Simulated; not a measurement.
# The cost of calculations on Pb3GeO5

The system is a crystal of composition Pb3GeO5. A run at the HSE06 level (9 atoms, 4×4×4 k mesh) needed 9.0 min, on 4 threads of an Intel Xeon at 2.5 GHz (Skylake/Cascade Lake).

Cell: 9 atoms, space group Cmm2, edges of 5.297, 5.297 and 5.439 Å, angles of 90°, 90° and 90.9°, 16.96 Å³ per atom. Single points with forces, stress and bands on a path, run with an electronic-structure code. Settings: no spin polarisation. Each run used 4 threads of an Intel Xeon at 2.5 GHz (Skylake/Cascade Lake).

| Method | Basis | k mesh | Gap (eV) | Pressure (GPa) | Largest force (eV/Å) | Wall time | Notes |
| --- | --- | --- | --- | --- | --- | --- | --- |
| PBE | PAW, 420 eV | 6×6×6 | 1.71 | 5.1 | 0.470 | 45 s | also fields on a grid |
| r²SCAN | PAW, 500 eV | 6×6×6 | 2.07 | 1.2 | 0.039 | 48 s |  |
| HSE06 | PAW, 420 eV | 4×4×4 | 2.61 | 1.3 | 0.162 | 9.0 min | also fields on a grid |
| PBE0 | PAW, 420 eV | 4×4×4 | 3.27 | 1.3 | 0.161 | 9.1 min |  |

No ratio to PBE is drawn for r²SCAN, HSE06 or PBE0, since the runs differ in settings.

Starting cell: 9 atoms, space group Cmm2, edges of 5.343, 5.343 and 5.488 Å, angles of 90°, 90° and 91°, 17.40 Å³ per atom. Relaxation of cell and atoms, computed with an electronic-structure code. Further output: fields on a grid. Settings: plane waves to 500 eV with PAW; a 4×4×4 k mesh; no spin polarisation. r²SCAN+rVV10 took 3.6 min on 4 threads of an Intel Xeon at 2.5 GHz (Skylake/Cascade Lake). Result: relaxed volume 16.96 Å³/atom, gap 2.02 eV.

The HSE06 run was launched with `dft run input.yaml --threads 4 --pin off --max-ram 6451MiB --backend cpu --events-out ev --progress --plain --runs-dir out`.

Each time is the wall time of a single run on a shared host, where other jobs can slow it. The program was a development build of December 2026, and later builds may differ in speed. Gaps are read on the k mesh, which can miss the band edges. Results belong to these settings; their convergence is not shown here.
